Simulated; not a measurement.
# GaHSCl: results and run times by method

GaHSCl (SMILES [S][GaH][Cl]) has 4 atoms, and is taken here as neutral and with spin multiplicity 2. A geometry optimisation at the PBE0/def2-TZVP level (128 basis functions) took 2.2 min, on 1 thread of an Arm Neoverse V1. Every run below took under five minutes.

Neighbour distances at the start: Ga–Cl 2.17 Å, Ga–S 2.19 Å, Ga–H 1.56 Å. Geometry optimisation, computed with an electronic-structure code. Settings: def2-SVP (73 functions); unrestricted. CAM-B3LYP-D4 took 23 s on 1 thread of an Arm Neoverse V2. Result: energy −2783.51683 hartree, dipole 1.52 D.

Neighbour distances at the start: Ga–Cl 2.09 Å, Ga–S 2.22 Å, Ga–H 1.56 Å. Geometry optimisation, run with an electronic-structure code. Settings: def2-TZVP (128 functions); unrestricted. PBE0 took 2.2 min on 1 thread of an Arm Neoverse V1. Result: energy −2783.37461 hartree, dipole 1.57 D.

The PBE0/def2-TZVP run was launched with `dft run in.yaml --threads 1 --pin off --events-out ev --progress --plain --max-ram 2176MiB`.

Times are wall-clock times, each measured once on a host shared with other jobs, which makes it rough. The program was a development build of December 2026, and later builds may differ in speed. Unless noted, its times include a search for a lower state from other starts. Results belong to these settings; their convergence is not shown here.
